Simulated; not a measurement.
# BSiNH: results and run times by method

BSiNH has 4 atoms, and is taken here as neutral and with spin multiplicity 2. A run at the B2PLYP/def2-QZVPP level (214 basis functions) took 36 s, on 1 thread of an Arm Neoverse V2. Every run below took under five minutes.

Neighbour distances: B–Si 1.99 Å, B–N 1.25 Å, N–H 0.99 Å. Single points, run with an electronic-structure code.

| Method | Basis | Energy (hartree) | Correlation energy (hartree) | Wall time | Hardware | Notes |
| --- | --- | --- | --- | --- | --- | --- |
| BLYP | def2-QZVPP (214 functions) | −369.65588 | – | 12 s | 1 thread, Arm Neoverse V2 | unrestricted |
| PBE | def2-QZVPP (214 functions) | −369.41620 | – | 11 s | 1 thread, Arm Neoverse V2 | unrestricted |
| B97M-V | def2-QZVPP (214 functions) | −369.58993 | – | 34 s | 1 thread, Arm Neoverse V2 | unrestricted |
| r²SCAN | def2-QZVPP (214 functions) | −369.58635 | – | 36 s | 1 thread, Arm Neoverse V2 | unrestricted |
| HF | def2-QZVPP (214 functions) | −368.63118 | – | 39 s | 1 thread, Arm Neoverse V2 | unrestricted |
| B3LYP | def2-QZVPP (214 functions) | −369.69232 | – | 20 s | 1 thread, Arm Neoverse V2 | unrestricted |
| PBE0 | def2-QZVPP (214 functions) | −369.44034 | – | 13 s | 1 thread, Arm Neoverse V2 | unrestricted |
| ωB97M-V | def2-QZVPP (214 functions) | −369.61790 | – | 26 s | 1 thread, Arm Neoverse V2 | unrestricted |
| B2PLYP | def2-QZVPP (214 functions) | −369.48782 | – | 36 s | 1 thread, Arm Neoverse V2 | 7 frozen orbitals; unrestricted |
| MP2 | cc-pVDZ (51 functions) | −368.88938 | −0.30473 | 16 s | 1 thread, Intel Xeon at 2.5 GHz | 7 frozen orbitals; restricted open-shell |
| RPA@PBE | cc-pVDZ (51 functions) | −369.07151 | −0.50890 | 12 s | 1 thread, Intel Xeon at 2.5 GHz | 7 frozen orbitals; unrestricted |
| MRCISD+Q(9,9) | cc-pVDZ (51 functions) | −368.93018 | – | 55 s | 1 thread, Intel Xeon at 2.5 GHz | frozen core; restricted open-shell |
| CCSD(T) | cc-pVDZ (51 functions) | −368.93090 | −0.34625 | 32 s | 1 thread, Intel Xeon at 2.5 GHz | 7 frozen orbitals; restricted open-shell; also forces |
| CCSDT(Q) | cc-pVDZ (51 functions) | −368.93313 | −0.34847 | 3.5 min | 1 thread, Intel Xeon at 2.5 GHz | 7 frozen orbitals; restricted open-shell |

No ratio to PBE/def2-QZVPP is drawn for the higher levels, because of different hardware or settings or searches for a lower state. ⟨S²⟩ of the unrestricted determinant reaches 0.91, against 0.75 for a pure spin state. CCSDT(Q)/cc-pVDZ lies 2.23 millihartree below CCSD(T)/cc-pVDZ. A busy host probably lengthened the runs of MP2/cc-pVDZ and RPA@PBE/cc-pVDZ.

The B2PLYP/def2-QZVPP run was launched with `dft run in.yaml --threads 1 --pin off --events-out ev --progress --plain --max-ram 2393MiB`.

Each time is the wall time of a single run on a shared host, where other jobs can slow it. The program was a development build of December 2026, and later builds may differ in speed. Unless noted, its times include a search for a lower state from other starts. Results belong to these settings; their convergence is not shown here.
